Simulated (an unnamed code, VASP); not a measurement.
# CsCu2I3 at 2 levels of theory: results, times and hardware

The system is a crystal of composition CsCu2I3. A relaxation of cell and atoms at the r²SCAN+rVV10 level (6 atoms, 4×4×4 k mesh) finished in 9.7 min in the unnamed code, on 2 threads of an Intel Xeon at 2.5 GHz (Skylake/Cascade Lake).

Starting cell: 6 atoms, space group Cmmm, edges of 8.356, 8.356 and 5.285 Å, angles of 90°, 90° and 139.4°, 40.05 Å³ per atom. Relaxation of cell and atoms, computed with the unnamed code. Settings: plane waves to 500 eV with PAW; a 4×4×4 k mesh; no spin polarisation. r²SCAN+rVV10 took 9.7 min on 2 threads of an Intel Xeon at 2.5 GHz (Skylake/Cascade Lake). Result: relaxed volume 39.71 Å³/atom, gap 1.00 eV.

The cell is the same as at the start above. Single point with forces and stress, computed with VASP 6.6.1. Settings: plane waves to 600 eV with PAW (Cs_sv, Cu, I); a 4×4×4 k mesh; no spin polarisation. PBEsol result: gap 0.45 eV, pressure 0.1 GPa.

The r²SCAN+rVV10 run was launched with `dft run input.yaml --threads 2 --pin off --max-ram 2211MiB --backend cpu --events-out ev --progress --plain --runs-dir out`.

Each time is the wall time of a single run on a shared host, where other jobs can slow it. The unnamed code was a development build of December 2026, and later builds may differ in speed. Gaps are read on the k mesh, which can miss the band edges. Results belong to these settings; their convergence is not shown here.
